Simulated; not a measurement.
# How long does r²SCAN take for NdAl3?

The system is a crystal of composition NdAl3. A run at the r²SCAN level (8 atoms, 8×8×4 k mesh) took 13 s, on 2 threads of an AMD EPYC 9R45 (Zen 5). Every run below took under a minute.

Cell: 8 atoms, space group Pm-3m, edges of 6.120, 6.120 and 8.655 Å, angles of 45°, 45° and 60°, 20.26 Å³ per atom. Single points with forces, stress and populations, computed with an electronic-structure code. Settings: an 8×8×4 k mesh; spin-polarised. Hardware for each run: 2 threads of an AMD EPYC 9R45 (Zen 5).

| Method | Basis | Gap (eV) | Pressure (GPa) | Wall time | Notes |
| --- | --- | --- | --- | --- | --- |
| PBE | PAW, 420 eV | none | 0.0 | 10 s |  |
| r²SCAN | PAW, 500 eV | none | −0.6 | 13 s | also fields on a grid |

No cost ratio is given, since the runs differ in settings.

The r²SCAN run was launched with `dft run input.yaml --threads 2 --pin off --max-ram 2662MiB --backend cpu --events-out ev --progress --plain --runs-dir out`.

Each time is the wall time of a single run on a host shared with other jobs, which makes it rough. The program was a development build of December 2026, and later builds may differ in speed. With spin, its times can include a search for a lower state. Some runs may not have reached the lowest state. The results hold for the settings shown, and need not be converged.
